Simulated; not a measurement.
# Timings for C3H7FO: HF and r²SCAN

C3H7FO (SMILES CC(F)[CH][OH2+]) has 12 atoms, and is taken here with a charge of +1 and with spin multiplicity 2. A run at the r²SCAN-D4/def2-SVP level (105 basis functions) needed 4.8 s, on 2 threads of an Intel Xeon at 2.5 GHz (Skylake/Cascade Lake). Every run below took under ten seconds.

Neighbour distances include: C–F 1.39 Å, C–O 1.43 Å, C–C 1.48 to 1.54 Å, O–H 0.98 to 1.00 Å. Single points, computed with an electronic-structure code. Settings: unrestricted. Each one ran with 2 threads of an Intel Xeon at 2.5 GHz (Skylake/Cascade Lake).
- r²SCAN-D4 (def2-SVP, 105 functions; no search from other starts): 4.8 s; energy −292.84711 hartree
- HF (STO-3G, 32 functions): 0.55 s; energy −287.90819 hartree

No ratio is drawn from the two times, since the runs differ in settings.

The r²SCAN-D4/def2-SVP run was launched with `dft run input.yaml --threads 2 --pin off --max-ram 4350MiB --events-out events.jsonl --progress --plain --runs-dir runs`.

Each time is the wall time of a single run on a host shared with other jobs, which makes it rough. The program was a development build of December 2026, and later builds may differ in speed. Unless noted, its times include a search for a lower state from other starts. Results belong to these settings; their convergence is not shown here.
